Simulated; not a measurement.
What PBE and r²SCAN cost for Sc3FeC4

The system is a crystal of composition Sc3FeC4. A run at the r²SCAN level (16 atoms, 4×8×8 k mesh) needed 1.8 min, on 2 threads of an Arm Neoverse V2.

Starting cell: 8 atoms, space group Immm, edges of 6.576 Å, angles of 149.6°, 141° and 50.2°, 11.24 Å³ per atom. Relaxation of cell and atoms, run with an electronic-structure code. Further output: populations. Settings: plane waves to 420 eV with PAW; a 14×14×14 k mesh; spin-polarised. PBE took 10 min on 4 threads of an Arm Neoverse V1. Result: relaxed volume 11.14 Å³/atom, no gap, net moment 0.60 μB.

Another cell: 16 atoms, space group Immm, edges of 13.299, 6.649 and 6.649 Å, angles of 150.7°, 141.5° and 49.1°, 11.16 Å³ per atom. Single point with forces, stress and fields on a grid, computed with an electronic-structure code. Settings: plane waves to 500 eV with PAW (an earlier set); a 4×8×8 k mesh; no spin polarisation. r²SCAN took 1.8 min on 2 threads of an Arm Neoverse V2. Result: no gap, pressure −2.4 GPa, largest force 0.236 eV/Å.

The r²SCAN run was launched with:
    dft run input.yaml --threads 2 --pin off --max-ram 5632MiB --backend cpu --events-out ev --progress --plain --runs-dir out

Each time is the wall time of a single run on a host shared with other jobs, which makes it rough. The times of the program are those of a development build of December 2026. With spin, its times can include a search for a lower state. Results belong to these settings; their convergence is not shown here.
